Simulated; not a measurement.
# The cost of calculations on AlSiH3F

AlSiH3F has 6 atoms, and is taken here with a charge of −1 and with spin multiplicity 1. A run at the CCSD(T)/def2-TZVPPD level (187 basis functions) needed 30 s, on 2 threads of an Arm Neoverse V1. Every run below took under a minute.

Neighbour distances: Al–Si 2.39 Å, Al–F 1.70 Å, Si–H 1.53 Å, Al–H 1.63 Å. Single points, run with an electronic-structure code. Settings: def2-TZVPPD (187 functions). Each run used 2 threads of an Arm Neoverse V1.

| Method | Energy (hartree) | Correlation energy (hartree) | HOMO–LUMO gap (eV) | Wall time | Notes |
| --- | --- | --- | --- | --- | --- |
| PBE-D4 | −633.34273 | – | – | 2.0 s |  |
| r²SCAN-D4 | −633.62623 | – | – | 4.0 s |  |
| B3LYP-D4 | −633.77964 | – | – | 3.0 s |  |
| PBE0-D4 | −633.39002 | – | 3.93 | 2.7 s |  |
| ωB97M-V | −633.64894 | – | – | 9.0 s |  |
| CCSD(T) | −632.68792 | −0.52821 | – | 30 s | 11 frozen orbitals |

With matching settings and hardware, r²SCAN-D4 took about 2.0 times as long as PBE-D4, ωB97M-V about 4.5 times and CCSD(T) about 15 times.

The CCSD(T) run was launched with `dft run in.yaml --threads 2 --pin off --events-out ev --progress --plain --max-ram 4352MiB`.

Times are wall-clock times, each measured once on a host shared with other jobs, which makes it rough. The times of the program are those of a development build of December 2026. Unless noted, its times include a search for a lower state from other starts. Results belong to these settings; their convergence is not shown here.
